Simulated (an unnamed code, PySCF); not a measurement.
# What r²SCAN cost for C5H8BCl

C5H8BCl (SMILES CBC1CC1=CCl) has 15 atoms, and is taken here as neutral and with spin multiplicity 1. An NMR calculation at the PBE0/pcSseg-1 level (166 basis functions) finished in PySCF.

Neighbour distances include: C–Cl 1.74 Å, C–C 1.30 to 1.54 Å, B–C 1.55 to 1.57 Å, C–H 1.08 to 1.09 Å. Single points, computed with the unnamed code. Each run used 4 threads of an Arm Neoverse V1.
- r²SCAN-D4 (def2-SVP, 142 functions; no search from other starts): 1.8 s; energy −679.85437 hartree
- HF (STO-3G, 47 functions): 0.18 s; energy −670.55987 hartree

No ratio is drawn from the two times, since the runs differ in settings.

Another geometry was used too. Neighbour distances include: C–Cl 1.74 Å, C–C 1.31 to 1.54 Å, B–C 1.55 to 1.57 Å, C–H 1.08 to 1.09 Å. NMR calculation with field gradients, run with PySCF 2.14.0 (with in-house routines). Settings: pcSseg-1 (166 functions); density fitting; PBE0. Result: mean C shielding 125.1 ppm, mean H shielding 28.97 ppm, HOMO–LUMO gap 6.12 eV.

The r²SCAN-D4/def2-SVP run was launched with `dft run input.yaml --threads 4 --pin off --max-ram 7830MiB --events-out events.jsonl --progress --plain --runs-dir runs`.

Times are wall-clock times, each measured once on a host shared with other jobs, which makes it rough. The times of the unnamed code are those of a development build of December 2026. Unless noted, its times include a search for a lower state from other starts. Results belong to these settings; their convergence is not shown here.
